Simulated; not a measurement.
# The cost of calculations on ReNiP2Se2

The system is a crystal of composition ReNiP2Se2. A run at the r²SCAN level (6 atoms, 8×8×6 k mesh) took 62 s, on 1 thread of an Arm Neoverse V2. Every run below took under five minutes.

Starting cell: 6 atoms, space group P4mm, edges of 3.885, 3.885 and 6.452 Å, angles of 90°, 16.23 Å³ per atom. Relaxation of cell and atoms, computed with an electronic-structure code. Settings: plane waves to 420 eV with PAW; an 8×8×6 k mesh; no spin polarisation. PBE took 3.0 min on 1 thread of an Arm Neoverse V2. Result: relaxed volume 16.23 Å³/atom, no gap.

Another cell: 6 atoms, space group P4mm, edges of 3.872, 3.872 and 6.496 Å, angles of 90°, 16.23 Å³ per atom. Single point with forces and stress, run with an electronic-structure code. Settings: plane waves to 500 eV with PAW; an 8×8×6 k mesh; no spin polarisation. r²SCAN took 62 s on 1 thread of an Arm Neoverse V2. Result: no gap, pressure −1.9 GPa, largest force 0.289 eV/Å.

The r²SCAN run was launched with `dft run input.yaml --threads 1 --pin off --max-ram 2560MiB --backend cpu --events-out ev --progress --plain --runs-dir out`.

Times are wall-clock times, each measured once on a shared host, where other jobs can slow it. The program was a development build of December 2026, and later builds may differ in speed. Results belong to these settings; their convergence is not shown here.
